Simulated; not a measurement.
# Timings for K2Na: PBE, CCSD(T) and more

K2Na has 3 atoms, and is taken here as neutral and with spin multiplicity 2. A run at the CCSD(T)/def2-TZVPP level (98 basis functions) finished in 8.5 s, on 4 threads of an Arm Neoverse V1, building on an earlier run. Every run below took under a minute.

Neighbour distances: K–K 4.08 Å, K–Na 3.87 to 4.36 Å. Single points, run with an electronic-structure code. Settings: unrestricted; no search from other starts. Each one ran with 4 threads of an Arm Neoverse V1.

| Method | Basis | Energy (hartree) | Correlation energy (hartree) | Wall time | Notes |
| --- | --- | --- | --- | --- | --- |
| LDA | def2-TZVP (98 functions) | −1357.81235 | – | 1.1 s | started from an earlier run |
| PBE | def2-TZVP (98 functions) | −1361.57891 | – | 2.1 s | started from an earlier run |
| r²SCAN | def2-TZVP (98 functions) | −1362.01700 | – | 12 s | started from an earlier run |
| HF | STO-3G (35 functions) | −1345.94092 | – | 0.15 s |  |
| B3LYP | def2-TZVP (98 functions) | −1362.17080 | – | 2.7 s | started from an earlier run |
| BHLYP | def2-TZVP (98 functions) | −1362.13395 | – | 4.7 s | started from an earlier run |
| HSE06 | def2-TZVP (98 functions) | −1361.66588 | – | 3.6 s | started from an earlier run |
| MP2 | def2-TZVP (98 functions) | −1360.65629 | −0.49445 | 1.2 s | 11 frozen orbitals; started from an earlier run |
| RPA@PBE | def2-TZVP (98 functions) | −1360.94071 | −0.79771 | 2.6 s | 11 frozen orbitals; started from an earlier run |
| CCSD(T) | def2-TZVPP (98 functions) | −1360.70599 | −0.54414 | 8.5 s | 11 frozen orbitals; started from an earlier run |

No ratio to PBE/def2-TZVP is drawn for the higher levels, because of different settings or a start from an earlier run. ⟨S²⟩ of the unrestricted determinant reaches 1.18, against 0.75 for a pure spin state. The T1 diagnostic reaches 0.052, so coupled cluster is less dependable here than usual.

The CCSD(T)/def2-TZVPP run was launched with `dft run in.yaml --threads 4 --pin off --events-out ev --progress --plain --max-ram 3916MiB`.

Times are wall-clock times, each measured once on a shared host, where other jobs can slow it. The times of the program are those of a development build of December 2026. Results belong to these settings; their convergence is not shown here.
